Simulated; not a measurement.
# BiTe4: results and run times by method

BiTe4 has 5 atoms, and is taken here with a charge of +1 and with spin multiplicity 1. A run at the CCSD(T)/def2-SVP level (130 basis functions) finished in 56 s, on 4 threads of an Arm Neoverse V1, building on an earlier run.

Neighbour distances: Bi–Te 2.87 to 2.97 Å, Te–Te 2.74 to 2.77 Å. Single points, run with an electronic-structure code. Settings: no search from other starts; core potential; started from an earlier run. Each run used 4 threads of an Arm Neoverse V1.

| Method | Basis | Energy (hartree) | Correlation energy (hartree) | HOMO–LUMO gap (eV) | Wall time | Notes |
| --- | --- | --- | --- | --- | --- | --- |
| LDA | def2-TZVP (250 functions) | −1284.88033 | – | 0.91 | 2.4 s |  |
| PBE-D4 | def2-TZVP (250 functions) | −1286.70299 | – | 0.97 | 4.9 s | also forces |
| r²SCAN-D4 | def2-TZVP (250 functions) | −1287.18933 | – | 1.18 | 9.0 s |  |
| CAM-B3LYP-D4 | def2-TZVP (250 functions) | −1286.60259 | – | 4.27 | 13 s |  |
| PBE0-D4 | def2-TZVP (250 functions) | −1286.72599 | – | 2.37 | 10 s |  |
| PBE-QIDH | def2-TZVP (250 functions) | −1285.82584 | – | – | 17 s | 20 frozen orbitals |
| MP2 | def2-TZVP (250 functions) | −1283.74137 | −2.26608 | – | 12 s | 20 frozen orbitals |
| CCSD(T) | def2-SVP (130 functions) | −1282.04385 | −0.62819 | – | 56 s | 20 frozen orbitals |

No ratio to PBE-D4/def2-TZVP is drawn for the higher levels, since the runs differ in settings.

The CCSD(T)/def2-SVP run was launched with `dft run in.yaml --threads 4 --pin off --events-out ev --progress --plain --max-ram 4787MiB`.

Times are wall-clock times, each measured once on a shared host, where other jobs can slow it. The times of the program are those of a development build of December 2026. The results hold for the settings shown, and need not be converged.
